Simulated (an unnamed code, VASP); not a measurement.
How long does r²SCAN take for Rb3ScF6?

The system is a crystal of composition Rb3ScF6. A relaxation of cell and atoms at the r²SCAN+rVV10 level (10 atoms, 4×4×4 k mesh) needed 50 min in VASP, with 1 MPI rank on an AMD EPYC (Zen 5).

Starting cell: 10 atoms, space group Fm-3m, edges of 6.528 Å, angles of 60°, 19.67 Å³ per atom. Relaxation of cell and atoms, run with VASP 6.6.1. Settings: plane waves to 660 eV with PAW (F, Rb_sv, Sc_sv); a 4×4×4 k mesh; no spin polarisation. r²SCAN+rVV10 took 50 min with 1 MPI rank on an AMD EPYC (Zen 5). Result: relaxed volume 19.43 Å³/atom, gap 7.06 eV.

The time of r²SCAN+rVV10 includes a first relaxation with PBE, which took 6.0 min.

Starting cell: 10 atoms, space group Fm-3m, edges of 6.540 Å, angles of 60°, 19.78 Å³ per atom. Relaxation of cell and atoms, run with the unnamed code. Settings: plane waves to 420 eV with PAW; a 4×4×4 k mesh; no spin polarisation. PBE result: relaxed volume 20.76 Å³/atom, gap 6.07 eV.

Each step of the r²SCAN+rVV10 run was launched with:
    mpirun -np 1 vasp_std > vasp.out

Times are wall-clock times, each measured once on a host shared with other jobs, which makes it rough. Gaps are read on the k mesh, which can miss the band edges. Results belong to these settings; their convergence is not shown here.
